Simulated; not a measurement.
# Timings for Zr2Ge: PBE and r²SCAN

The system is a crystal of composition Zr2Ge. A run at the r²SCAN level (6 atoms, 8×8×4 k mesh) took 37 s, on 1 thread of an Arm Neoverse V2. Every run below took under a minute.

Starting cell: 6 atoms, space group P4/nmm, edges of 4.250, 4.250 and 6.500 Å, angles of 90°, 19.57 Å³ per atom. Relaxation of cell and atoms, run with an electronic-structure code. Settings: plane waves to 420 eV with PAW; a 4×4×3 k mesh; no spin polarisation. PBE took 38 s on 1 thread of an Arm Neoverse V2. Result: relaxed volume 20.26 Å³/atom, no gap.

Another cell: 6 atoms, space group P4/nmm, edges of 3.961, 3.961 and 7.751 Å, angles of 90°, 20.27 Å³ per atom. Single point with forces and stress, run with an electronic-structure code. Settings: plane waves to 500 eV with PAW; an 8×8×4 k mesh; no spin polarisation. r²SCAN took 37 s on 1 thread of an Arm Neoverse V2. Result: no gap, pressure −0.7 GPa, largest force 0.035 eV/Å.

The r²SCAN run was launched with `dft run input.yaml --threads 1 --pin off --max-ram 2560MiB --backend cpu --events-out ev --progress --plain --runs-dir out`.

Each time is the wall time of a single run on a shared host, where other jobs can slow it. The times of the program are those of a development build of December 2026. The results hold for the settings shown, and need not be converged.
